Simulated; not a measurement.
CH7B3FN3 at 3 levels of theory: results, times and hardware

CH7B3FN3 (SMILES CN1BNBNB1F) has 15 atoms, and is taken here as neutral and with spin multiplicity 1. A run at the CCSD(T)/def2-SVP level (147 basis functions) needed 2.3 min, on 2 threads of an Intel Xeon at 2.5 GHz (Skylake/Cascade Lake).

Neighbour distances include: B–F 1.35 Å, C–N 1.46 Å, B–N 1.43 Å, N–H 1.01 Å. Single points, run with an electronic-structure code. Each run used 2 threads of an Intel Xeon at 2.5 GHz (Skylake/Cascade Lake).

Method   Basis                       Energy (hartree)  Correlation energy (hartree)  Wall time  Notes
MP2      def2-TZVPP (346 functions)  −380.57795        −1.31634                      54 s       8 frozen orbitals
CCSD(T)  def2-SVP (147 functions)    −379.97240        −1.14424                      2.3 min    8 frozen orbitals

No ratio is drawn from the two times, since the runs differ in settings.

Another geometry was used too. Neighbour distances include: B–F 1.35 Å, C–N 1.46 Å, B–N 1.41 to 1.42 Å, N–H 1.01 Å. Single point, computed with an electronic-structure code. Settings: def2-SVP (147 functions); no search from other starts. r²SCAN-D4 took 8.1 s on 2 threads of an Intel Xeon at 2.5 GHz (Skylake/Cascade Lake). Result: energy −380.79029 hartree, HOMO–LUMO gap 6.32 eV.

The CCSD(T)/def2-SVP run was launched with:
    dft run input.yaml --threads 2 --pin off --max-ram 5220MiB --events-out events.jsonl --progress --plain --runs-dir runs

Times are wall-clock times, each measured once on a host shared with other jobs, which makes it rough. The program was a development build of December 2026, and later builds may differ in speed. Unless noted, its times include a search for a lower state from other starts. Results belong to these settings; their convergence is not shown here.
